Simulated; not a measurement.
# CH3LiN at 6 levels of theory: results, times and hardware

CH3LiN has 6 atoms, and is taken here as neutral and with spin multiplicity 2. A run at the CCSD(T)/def2-TZVPP level (123 basis functions) finished in 27 s, on 2 threads of an Arm Neoverse V2.

Neighbour distances: C–N 1.37 Å, Li–C 1.93 Å, N–H 1.00 to 1.01 Å, C–H 1.10 Å. Single points, run with an electronic-structure code. Settings: def2-TZVPP (123 functions); unrestricted. Hardware for each run: 2 threads of an Arm Neoverse V2.
- PBE-D4: 4.5 s; energy −101.99830 hartree
- r²SCAN-D4: 6.5 s; energy −102.07642 hartree
- B3LYP-D4: 3.5 s; energy −102.15369 hartree
- PBE0-D4: 3.4 s; energy −102.00442 hartree
- ωB97M-V: 18 s; energy −102.08119 hartree
- CCSD(T) (2 frozen orbitals): 27 s; energy −101.91745 hartree, correlation energy −0.45096 hartree

No ratio to PBE-D4 is drawn for the higher levels, because of different settings or searches for a lower state.

The CCSD(T) run was launched with `dft run in.yaml --threads 2 --pin off --events-out ev --progress --plain --max-ram 4352MiB`.

Each time is the wall time of a single run on a shared host, where other jobs can slow it. The times of the program are those of a development build of December 2026. Unless noted, its times include a search for a lower state from other starts. The results hold for the settings shown, and need not be converged.
